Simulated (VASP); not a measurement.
# How long does r²SCAN take for AcCl3?

The system is a crystal of composition AcCl3. A run at the r²SCAN level (8 atoms, 6×6×4 k mesh) took 22 min in VASP, with 1 MPI rank on an AMD EPYC (Zen 5).

Cell: 8 atoms, space group P6_3/mmc, edges of 5.189, 5.189 and 9.157 Å, angles of 90°, 90° and 120°, 26.69 Å³ per atom. Single points with forces and stress, run with VASP 6.6.1. Settings: a 6×6×4 k mesh; no spin polarisation.

| Method | Basis | Gap (eV) | Pressure (GPa) | Largest force (eV/Å) | Wall time | Hardware | Notes |
| --- | --- | --- | --- | --- | --- | --- | --- |
| PBE | PAW (Ac, Cl), 500 eV | 4.57 | −0.1 | 0.002 | 3.0 min | 1 MPI rank, Intel Xeon |  |
| PBEsol | PAW (Ac, Cl), 500 eV | 4.43 | −2.8 | 0.033 | 3.6 min | 1 MPI rank, Intel Xeon |  |
| r²SCAN | PAW (Ac, Cl), 800 eV | 5.10 | −0.6 | 0.009 | 22 min | 1 MPI rank, AMD EPYC (Zen 5) | also fields on a grid |

No ratio to PBE is drawn for r²SCAN, since the runs differ in hardware and settings. The time of r²SCAN includes a first step with PBE, which took 4.7 min.

Each step of the r²SCAN run was launched with `mpirun -np 1 vasp_std > vasp.out`.

Each time is the wall time of a single run on a shared host, where other jobs can slow it. Gaps are read on the k mesh, which can miss the band edges. The results hold for the settings shown, and need not be converged.
